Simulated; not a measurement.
# How long does CCSD(T) take for B2H2IF?

B2H2IF (SMILES FBBI) has 6 atoms, and is taken here as neutral and with spin multiplicity 1. A run at the CCSD(T)/def2-TZVPP level (171 basis functions) finished in 83 s, on 2 threads of an Intel Xeon Platinum 8259CL (Cascade Lake).

Neighbour distances: B–I 2.12 Å, B–F 1.33 Å, B–B 1.68 Å, B–H 1.19 to 1.20 Å. Single points, computed with an electronic-structure code. Settings: def2-TZVPP (171 functions); core potential. Each run used 2 threads of an Intel Xeon Platinum 8259CL (Cascade Lake).
- PBE-D4: 2.6 s; energy −448.36382 hartree
- r²SCAN-D4: 5.5 s; energy −448.59477 hartree
- B3LYP-D4: 3.7 s; energy −448.67025 hartree
- PBE0-D4: 4.1 s; energy −448.40267 hartree, HOMO–LUMO gap 5.11 eV
- ωB97M-V: 11 s; energy −448.48551 hartree
- CCSD(T) (7 frozen orbitals): 83 s; energy −447.69859 hartree, correlation energy −0.95267 hartree

With matching settings and hardware, r²SCAN-D4 took about 2.1 times as long as PBE-D4, ωB97M-V about 4.2 times and CCSD(T) about 32 times.

The CCSD(T) run was launched with `dft run in.yaml --threads 2 --pin off --events-out ev --progress --plain --max-ram 4352MiB`.

Times are wall-clock times, each measured once on a host shared with other jobs, which makes it rough. The times of the program are those of a development build of December 2026. Unless noted, its times include a search for a lower state from other starts. The results hold for the settings shown, and need not be converged.
